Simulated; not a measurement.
# The cost of calculations on C4H9PSi

C4H9PSi (SMILES CC#C[SiH](C)P) has 15 atoms, and is taken here as neutral and with spin multiplicity 1. A run at the CCSD(T)/def2-SVP level (137 basis functions) finished in 25 s, on 4 threads of an Arm Neoverse N1. Every run below took under a minute.

Neighbour distances include: Si–P 2.29 Å, Si–C 1.83 to 1.89 Å, C–C 1.23 to 1.45 Å, P–H 1.44 Å. Single points, computed with an electronic-structure code. Each one ran with 4 threads of an Arm Neoverse N1.

| Method | Basis | Energy (hartree) | Correlation energy (hartree) | Wall time | Notes |
| --- | --- | --- | --- | --- | --- |
| MP2 | def2-TZVPP (334 functions) | −787.36865 | −0.93360 | 12 s | 14 frozen orbitals |
| CCSD(T) | def2-SVP (137 functions) | −786.90267 | −0.86089 | 25 s | 14 frozen orbitals |

No cost ratio is given, since the runs differ in settings.

Another geometry was used too. Neighbour distances include: Si–P 2.26 Å, Si–C 1.85 to 1.90 Å, C–C 1.21 to 1.44 Å, P–H 1.38 Å. Single point, computed with an electronic-structure code. Settings: def2-SVP (137 functions); no search from other starts. r²SCAN-D4 took 2.4 s on 4 threads of an Arm Neoverse N1. Result: energy −788.18694 hartree.

The CCSD(T)/def2-SVP run was launched with `dft run input.yaml --threads 4 --pin off --max-ram 7830MiB --events-out events.jsonl --progress --plain --runs-dir runs`.

Times are wall-clock times, each measured once on a shared host, where other jobs can slow it. The program was a development build of December 2026, and later builds may differ in speed. Unless noted, its times include a search for a lower state from other starts. The results hold for the settings shown, and need not be converged.
